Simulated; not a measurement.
# What HF and r²SCAN cost for C3H8OSn

C3H8OSn (SMILES CC[O][Sn][CH3]) has 13 atoms, and is taken here as neutral and with spin multiplicity 1. A run at the r²SCAN-D4/def2-SVP level (122 basis functions) finished in 3.0 s, on 2 threads of an Arm Neoverse V2. Every run below took under ten seconds.

Neighbour distances include: Sn–O 2.03 Å, Sn–C 2.28 Å, C–O 1.40 Å, C–C 1.52 Å. Single points, run with an electronic-structure code. Each one ran with 2 threads of an Arm Neoverse V2.

| Method | Basis | Energy (hartree) | HOMO–LUMO gap (eV) | Wall time | Notes |
| --- | --- | --- | --- | --- | --- |
| r²SCAN-D4 | def2-SVP (122 functions) | −408.47292 | 2.79 | 3.0 s | no search from other starts; core potential |
| HF | STO-3G (55 functions) | −6153.99482 | – | 0.56 s |  |

No ratio is drawn from the two times, since the runs differ in settings.

The r²SCAN-D4/def2-SVP run was launched with `dft run input.yaml --threads 2 --pin off --max-ram 5220MiB --events-out events.jsonl --progress --plain --runs-dir runs`.

Each time is the wall time of a single run on a host shared with other jobs, which makes it rough. The program was a development build of December 2026, and later builds may differ in speed. Unless noted, its times include a search for a lower state from other starts. The results hold for the settings shown, and need not be converged.
